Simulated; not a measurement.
C2H9FSi2: results and run times by method

C2H9FSi2 (SMILES CC(F)([SiH3])[SiH3]) has 14 atoms, and is taken here as neutral and with spin multiplicity 1. A run at the CCSD(T)/def2-TZVPP level (303 basis functions) took 12 min, on 4 threads of an Arm Neoverse V2.

Neighbour distances include: Si–C 1.90 Å, C–F 1.42 Å, C–C 1.52 Å, Si–H 1.48 to 1.49 Å. Single points, computed with an electronic-structure code. Each one ran with 4 threads of an Arm Neoverse V2.

Method     Basis                       Energy (hartree)  Correlation energy (hartree)  HOMO–LUMO gap (eV)  Dipole (D)  Wall time  Notes
PBE-D4     def2-TZVPP (303 functions)  −760.01517        –                             5.91                1.41        3.1 s      also forces
r²SCAN-D4  def2-TZVPP (303 functions)  −760.37956        –                             6.53                1.48        5.5 s      also forces
PBE0-D4    def2-TZVPP (303 functions)  −760.08954        –                             8.10                –           3.5 s
ωB97M-V    def2-TZVPP (303 functions)  −760.39792        –                             11.95               1.52        14 s       also forces
ωB97X-V    def2-TZVPP (303 functions)  −760.38094        –                             12.40               –           9.0 s
B2PLYP     def2-TZVPP (303 functions)  −760.14653        –                             –                   –           6.5 s      13 frozen orbitals
MP2        def2-QZVPP (581 functions)  −759.29764        −0.91991                      –                   –           29 s       13 frozen orbitals
CCSD(T)    def2-TZVPP (303 functions)  −759.30224        −0.95063                      –                   –           12 min     13 frozen orbitals

On like hardware and at like settings, r²SCAN-D4/def2-TZVPP took about 1.8 times as long as PBE-D4/def2-TZVPP, and ωB97M-V/def2-TZVPP about 4.4 times. No ratio to PBE-D4/def2-TZVPP is drawn for the other higher levels, since the runs differ in settings.

The CCSD(T)/def2-TZVPP run was launched with:
    dft run in.yaml --threads 4 --pin off --events-out ev --progress --plain --max-ram 10444MiB

Each time is the wall time of a single run on a host shared with other jobs, which makes it rough. The times of the program are those of a development build of December 2026. Unless noted, its times include a search for a lower state from other starts. The results hold for the settings shown, and need not be converged.
